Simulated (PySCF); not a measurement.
# TbNH3 at 2 levels of theory: results, times and hardware

TbNH3 has 5 atoms, and is taken here with a charge of +3 and with spin multiplicity 1. A run at the TPSSh level (62 basis functions) needed 4.0 s in PySCF, on 2 threads of an Arm Neoverse N1, building on an earlier run. Every run below took under ten seconds.

Neighbour distances: Tb–N 2.33 Å, N–H 1.05 Å. Single points with forces, computed with PySCF 2.14.0. Settings: Tb lcecp-1-SVP with ECP54, N def2-SVP, H def2-SVP (62 functions); density fitting; 8 f electrons in the core, outside the multiplicity; started from an earlier run. Each one ran with 2 threads of an Arm Neoverse N1.
- PBE: 3.2 s; energy −91.61915 hartree, HOMO–LUMO gap 5.03 eV
- TPSSh: 4.0 s; energy −91.69172 hartree, HOMO–LUMO gap 6.26 eV

No ratio is drawn from the two times, because of a start from an earlier run.

The TPSSh run was launched with `OMP_NUM_THREADS=2 python run.py`.

Times are wall-clock times, each measured once on a shared host, where other jobs can slow it. The results hold for the settings shown, and need not be converged.
